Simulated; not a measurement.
BSi2H3F at 2 levels of theory: results, times and hardware

BSi2H3F (SMILES F[Si]B[SiH2]) has 7 atoms, and is taken here as neutral and with spin multiplicity 2. A run at the r²SCAN-D4/def2-SVP level (79 basis functions) needed 3.3 s, on 1 thread of an Intel Xeon 6975P-C (Granite Rapids).

Neighbour distances: Si–F 1.67 Å, B–Si 1.87 to 1.89 Å, Si–H 1.48 Å, B–H 1.18 Å. Single points, computed with an electronic-structure code. Settings: unrestricted. Each one ran with 1 thread of an Intel Xeon 6975P-C (Granite Rapids).

Method     Basis                    Energy (hartree)  Wall time  Notes
r²SCAN-D4  def2-SVP (79 functions)  −705.01966        3.3 s      no search from other starts
HF         STO-3G (31 functions)    −695.22884        0.34 s

No cost ratio is given, since the runs differ in settings. ⟨S²⟩ of the unrestricted determinant reaches 1.20, against 0.75 for a pure spin state.

The r²SCAN-D4/def2-SVP run was launched with:
    dft run input.yaml --threads 1 --pin off --max-ram 2610MiB --events-out events.jsonl --progress --plain --runs-dir runs

Times are wall-clock times, each measured once on a shared host, where other jobs can slow it. The times of the program are those of a development build of December 2026. Unless noted, its times include a search for a lower state from other starts. Results belong to these settings; their convergence is not shown here.
